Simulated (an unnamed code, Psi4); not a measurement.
# The cost of calculations on CdH2SO

CdH2SO (SMILES [OH][Cd][SH]) has 5 atoms, and is taken here as neutral and with spin multiplicity 3, which need not be its ground state. A run at the CCSD(T)/def2-TZVP level (120 basis functions) needed 2.3 min in the unnamed code, on 2 threads of an Arm Neoverse V1.

Neighbour distances: Cd–S 2.36 Å, Cd–O 1.95 Å, S–H 1.33 Å, O–H 0.96 Å. Single points, computed with Psi4 1.11. Settings: def2-SVP (73 functions); unrestricted; core potential. Each run used 1 thread of an Intel Xeon 6975P-C (Granite Rapids).

| Method | Energy (hartree) | Dipole (D) | Notes |
| --- | --- | --- | --- |
| PBE | −641.81819 | 1.35 |  |
| TPSS | −642.02634 | 1.35 |  |
| r²SCAN | −642.06154 | 1.32 | also forces |

No ratio to PBE is drawn for TPSS or r²SCAN, since the runs differ in settings.

Another geometry was used too. Neighbour distances: Cd–S 2.63 Å, Cd–O 2.20 Å, S–H 1.35 Å, O–H 0.97 Å. Single point, run with the unnamed code. Settings: def2-TZVP (120 functions); unrestricted; core potential. CCSD(T) (6 frozen orbitals) took 2.3 min on 2 threads of an Arm Neoverse V1. Result: energy −641.34280 hartree, correlation energy −0.92601 hartree.

Another geometry was used too. Neighbour distances: Cd–S 2.33 Å, Cd–O 1.97 Å, S–H 1.35 Å, O–H 0.96 Å. Single point, computed with the unnamed code. Settings: def2-TZVPD (144 functions); unrestricted; core potential. PBE0 took 27 s on 2 threads of an Arm Neoverse V1. Result: energy −642.07948 hartree.

The CCSD(T)/def2-TZVP run was launched with `dft run input.yaml --threads 2 --pin off --max-ram 5220MiB --events-out events.jsonl --progress --plain --runs-dir runs`.

Each time is the wall time of a single run on a shared host, where other jobs can slow it. The times of the unnamed code are those of a development build of December 2026. Unless noted, its times include a search for a lower state from other starts. Results belong to these settings; their convergence is not shown here.
